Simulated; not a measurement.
# How long does r²SCAN take for KFe2Te2?

The system is a crystal of composition KFe2Te2. A run at the r²SCAN level (5 atoms, 8×8×8 k mesh) needed 1.9 min, on 2 threads of an Arm Neoverse V2.

Cell: 5 atoms, space group I4/mmm, edges of 3.879, 3.879 and 8.632 Å, angles of 103°, 103° and 90°, 24.64 Å³ per atom. Single points with forces, stress, Bader charges, populations and fields on a grid, computed with an electronic-structure code. Settings: plane waves to 500 eV with PAW; an 8×8×8 k mesh; spin-polarised. Hardware for each run: 2 threads of an Arm Neoverse V2.
- PBE: 51 s; no gap, pressure 0.5 GPa, largest force 0.010 eV/Å, net moment 5.75 μB
- r²SCAN: 1.9 min; no gap, pressure 1.6 GPa, largest force 0.316 eV/Å, net moment 6.32 μB

No cost ratio is given, since the runs differ in settings.

The r²SCAN run was launched with `dft run input.yaml --threads 2 --pin off --max-ram 4096MiB --backend cpu --events-out ev --progress --plain --runs-dir out`.

Times are wall-clock times, each measured once on a shared host, where other jobs can slow it. The times of the program are those of a development build of December 2026. With spin, its times can include a search for a lower state. The results hold for the settings shown, and need not be converged.
